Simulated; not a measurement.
The cost of calculations on LiSm4InGe4

The system is a crystal of composition LiSm4InGe4. A run at the r²SCAN level (10 atoms, 4×4×4 k mesh) finished in 93 s, on 4 threads of an Intel Xeon 6975P-C (Granite Rapids).

Cell: 10 atoms, space group P4/m, edges of 4.236, 7.451 and 7.451 Å, angles of 90°, 23.51 Å³ per atom. Single points with forces, stress and populations, run with an electronic-structure code. Settings: a 4×4×4 k mesh; spin-polarised. Each one ran with 4 threads of an Intel Xeon 6975P-C (Granite Rapids).

Method    Basis        Gap (eV)  Pressure (GPa)  Net moment (μB)  Wall time  Notes
PBE+U     PAW, 420 eV  none      7.7             24.33            4.4 min    U = 6 eV on Sm
PBEsol+U  PAW, 420 eV  none      4.5             24.31            4.4 min    U = 6 eV on Sm
r²SCAN    PAW, 500 eV  none      3.5             23.01            93 s

No ratio to PBE+U is drawn for r²SCAN, since the runs differ in settings.

The r²SCAN run was launched with:
    dft run input.yaml --threads 4 --pin off --max-ram 10240MiB --backend cpu --events-out ev --progress --plain --runs-dir out

Each time is the wall time of a single run on a host shared with other jobs, which makes it rough. The program was a development build of December 2026, and later builds may differ in speed. Some runs may not have reached the lowest state. Results belong to these settings; their convergence is not shown here.
